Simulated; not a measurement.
# How long does r²SCAN take for C3H4Li?

C3H4Li (SMILES [Li][C]([CH2])=C) has 8 atoms, and is taken here as neutral and with spin multiplicity 2. A run at the r²SCAN-D4/def2-SVP level (71 basis functions) took 6.6 s, on 1 thread of an Intel Xeon at 2.5 GHz (Skylake/Cascade Lake). Every run below took under ten seconds.

Neighbour distances: C–C 1.37 Å, Li–C 1.93 Å, C–H 1.08 Å. Single points, run with an electronic-structure code. Settings: unrestricted. Each one ran with 1 thread of an Intel Xeon at 2.5 GHz (Skylake/Cascade Lake).
- r²SCAN-D4 (def2-SVP, 71 functions; no search from other starts): 6.6 s; energy −123.96674 hartree
- HF (STO-3G, 24 functions): 2.8 s; energy −121.74711 hartree

No ratio is drawn from the two times, since the runs differ in settings. ⟨S²⟩ of the unrestricted determinant reaches 1.15, against 0.75 for a pure spin state. A busy host probably lengthened the run of HF/STO-3G.

The r²SCAN-D4/def2-SVP run was launched with `dft run input.yaml --threads 1 --pin off --max-ram 2610MiB --events-out events.jsonl --progress --plain --runs-dir runs`.

Each time is the wall time of a single run on a host shared with other jobs, which makes it rough. The times of the program are those of a development build of December 2026. Unless noted, its times include a search for a lower state from other starts. The results hold for the settings shown, and need not be converged.
